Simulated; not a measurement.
# Timings for C4H8S3: r²SCAN, CCSD(T) and more

C4H8S3 (SMILES CC1SCSCS1) has 15 atoms, and is taken here as neutral and with spin multiplicity 1. A run at the CCSD(T)/def2-SVP level (150 basis functions) finished in 27 s, on 4 threads of an Arm Neoverse V1. Every run below took under a minute.

Neighbour distances: C–S 1.82 to 1.85 Å, C–C 1.53 Å, C–H 1.10 Å. Single points, run with an electronic-structure code. Each one ran with 4 threads of an Arm Neoverse V1.

| Method | Basis | Energy (hartree) | Correlation energy (hartree) | Wall time | Notes |
| --- | --- | --- | --- | --- | --- |
| MP2 | def2-TZVPP (362 functions) | −1350.00848 | −1.21676 | 11 s | 19 frozen orbitals |
| CCSD(T) | def2-SVP (150 functions) | −1349.27481 | −1.07495 | 27 s | 19 frozen orbitals |

No cost ratio is given, since the runs differ in settings.

Another geometry was used too. Neighbour distances: C–S 1.81 to 1.85 Å, C–C 1.51 Å, C–H 1.09 Å. Single point, run with an electronic-structure code. Settings: def2-SVP (150 functions); no search from other starts. r²SCAN-D4 took 2.0 s on 4 threads of an Arm Neoverse V1. Result: energy −1351.14379 hartree.

The CCSD(T)/def2-SVP run was launched with `dft run input.yaml --threads 4 --pin off --max-ram 7830MiB --events-out events.jsonl --progress --plain --runs-dir runs`.

Each time is the wall time of a single run on a shared host, where other jobs can slow it. The times of the program are those of a development build of December 2026. Unless noted, its times include a search for a lower state from other starts. The results hold for the settings shown, and need not be converged.
